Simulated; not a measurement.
# Timings for CoS2: PBE, CCSD(T) and more

CoS2 has 3 atoms, and is taken here as neutral and with spin multiplicity 2. A run at the CCSD(T)/def2-TZVPPD level (169 basis functions) finished in 55 s, on 4 threads of an Arm Neoverse V2, building on an earlier run. Every run below took under a minute.

Neighbour distances: Co–S 2.15 Å, S–S 2.09 Å. Single points, run with an electronic-structure code. Settings: unrestricted; no search from other starts; started from an earlier run. Each one ran with 4 threads of an Arm Neoverse V2.

| Method | Basis | Energy (hartree) | Correlation energy (hartree) | Wall time | Notes |
| --- | --- | --- | --- | --- | --- |
| PBE-D4 | def2-TZVPD (140 functions) | −2178.64358 | – | 12 s |  |
| r²SCAN-D4 | def2-TZVPD (140 functions) | −2179.12845 | – | 51 s |  |
| PBE0-D4 | def2-TZVPD (140 functions) | −2178.67941 | – | 11 s |  |
| CCSD(T) | def2-TZVPPD (169 functions) | −2177.47929 | −1.04592 | 55 s | 15 frozen orbitals |

No ratio to PBE-D4/def2-TZVPD is drawn for r²SCAN-D4/def2-TZVPD, PBE0-D4/def2-TZVPD or CCSD(T)/def2-TZVPPD, because of different settings or a start from an earlier run. ⟨S²⟩ of the unrestricted determinant reaches 1.81, against 0.75 for a pure spin state.

The CCSD(T)/def2-TZVPPD run was launched with `dft run in.yaml --threads 4 --pin off --events-out ev --progress --plain --max-ram 3916MiB`.

Times are wall-clock times, each measured once on a shared host, where other jobs can slow it. The program was a development build of December 2026, and later builds may differ in speed. Results belong to these settings; their convergence is not shown here.
